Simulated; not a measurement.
# Timings for B2NH2F: HF and r²SCAN

B2NH2F has 6 atoms, and is taken here as neutral and with spin multiplicity 1. A run at the r²SCAN-D4/def2-SVP level (66 basis functions) needed 1.9 s, on 1 thread of an Arm Neoverse V2. Every run below took under ten seconds.

Neighbour distances: B–F 1.32 Å, B–N 1.25 to 1.40 Å, B–H 1.17 Å. No bond of normal length joins B2NHF and H, which come within 4.51 Å. Single points, computed with an electronic-structure code. Hardware for each run: 1 thread of an Arm Neoverse V2.

| Method | Basis | Energy (hartree) | Wall time | Notes |
| --- | --- | --- | --- | --- |
| r²SCAN-D4 | def2-SVP (66 functions) | −205.05840 | 1.9 s | no search from other starts |
| HF | STO-3G (22 functions) | −201.27484 | 0.10 s |  |

No cost ratio is given, since the runs differ in settings.

The r²SCAN-D4/def2-SVP run was launched with `dft run input.yaml --threads 1 --pin off --max-ram 2610MiB --events-out events.jsonl --progress --plain --runs-dir runs`.

Times are wall-clock times, each measured once on a host shared with other jobs, which makes it rough. The program was a development build of December 2026, and later builds may differ in speed. Unless noted, its times include a search for a lower state from other starts. The results hold for the settings shown, and need not be converged.
